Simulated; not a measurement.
# How long does B3LYP take for GeH4OClF?

GeH4OClF has 8 atoms, and is taken here as neutral and with spin multiplicity 1. A geometry optimisation at the B3LYP/def2-SVP level (98 basis functions) needed 24 s, on 2 threads of an Arm Neoverse V2. Every run below took under five minutes.

Neighbour distances at the start include: Ge–F 1.74 Å, Ge–O 1.78 Å, Ge–H 1.52 to 1.54 Å, Cl–H 1.33 Å. No bond of normal length joins GeH3OF and HCl, which come within 2.20 Å. Geometry optimisation, run with an electronic-structure code. Settings: def2-SVP (98 functions). B3LYP took 24 s on 2 threads of an Arm Neoverse V2. Result: energy −2714.24907 hartree, dipole 3.80 D.

Neighbour distances at the start include: Ge–F 1.77 Å, Ge–O 1.78 Å, Ge–H 1.54 to 1.56 Å, Cl–H 1.34 Å. No bond of normal length joins GeH3OF and HCl, which come within 1.86 Å. Geometry optimisation, computed with an electronic-structure code. Settings: def2-SVP (98 functions). revPBE-D4 took 82 s on 2 threads of an Arm Neoverse N1. Result: energy −2713.89798 hartree, dipole 1.84 D.

The B3LYP run was launched with `dft run input.yaml --threads 2 --pin off --max-ram 3072MiB --backend cpu --events-out ev --progress --plain --runs-dir out`.

Each time is the wall time of a single run on a host shared with other jobs, which makes it rough. The times of the program are those of a development build of December 2026. Unless noted, its times include a search for a lower state from other starts. Results belong to these settings; their convergence is not shown here.
